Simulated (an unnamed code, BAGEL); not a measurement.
# C3H3FS at 2 levels of theory: results, times and hardware

C3H3FS has 8 atoms, and is taken here with a charge of +1 and with spin multiplicity 2. A run at the B3LYP-D3(BJ)/def2-SVP level (89 basis functions) needed 3.7 s in the unnamed code, on 2 threads of an Arm Neoverse V1. Every run below took under ten seconds.

Neighbour distances: C–S 1.73 to 1.82 Å, C–F 1.35 Å, C–C 1.32 to 1.44 Å, C–H 1.08 to 1.09 Å. Single point with forces, computed with the unnamed code. Settings: def2-SVP (89 functions); restricted open-shell. B3LYP-D3(BJ) took 3.7 s on 2 threads of an Arm Neoverse V1. Result: energy −613.49555 hartree.

Neighbour distances: C–S 1.73 to 1.82 Å, C–F 1.35 Å, C–C 1.32 to 1.44 Å, C–H 1.08 to 1.09 Å. Single point, computed with BAGEL 1.2.2. Settings: cc-pVDZ (89 functions); restricted open-shell; density fitting with qzvpp-jkfit. HF took 6.0 s on 1 thread of an Arm Neoverse N1. Result: energy −611.94802 hartree.

The B3LYP-D3(BJ)/def2-SVP run was launched with `dft run in.yaml --threads 2 --pin off --events-out ev --progress --plain --max-ram 4352MiB`.

Times are wall-clock times, each measured once on a shared host, where other jobs can slow it. The times of the unnamed code are those of a development build of December 2026. Unless noted, its times include a search for a lower state from other starts. Results belong to these settings; their convergence is not shown here.
